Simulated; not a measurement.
# Timings for C2H4BFZn: HF and r²SCAN

C2H4BFZn has 9 atoms, and is taken here as neutral and with spin multiplicity 1. A run at the r²SCAN-D4/def2-SVP level (107 basis functions) finished in 1.6 s, on 2 threads of an Intel Xeon at 2.7 GHz. Every run below took under ten seconds.

Neighbour distances: B–F 1.35 Å, C–C 1.57 Å, B–C 1.52 Å, C–H 1.08 to 1.11 Å. No bond of normal length joins C2H4BF and Zn, which come within 2.31 Å. Single points, computed with an electronic-structure code. Each run used 2 threads of an Intel Xeon at 2.7 GHz.

| Method | Basis | Energy (hartree) | Wall time | Notes |
| --- | --- | --- | --- | --- |
| r²SCAN-D4 | def2-SVP (107 functions) | −1982.12669 | 1.6 s | no search from other starts |
| HF | STO-3G (42 functions) | −1956.66245 | 2.5 s |  |

No ratio is drawn from the two times, since the runs differ in settings.

The r²SCAN-D4/def2-SVP run was launched with `dft run input.yaml --threads 2 --pin off --max-ram 4350MiB --events-out events.jsonl --progress --plain --runs-dir runs`.

Each time is the wall time of a single run on a shared host, where other jobs can slow it. The program was a development build of December 2026, and later builds may differ in speed. Unless noted, its times include a search for a lower state from other starts. Results belong to these settings; their convergence is not shown here.
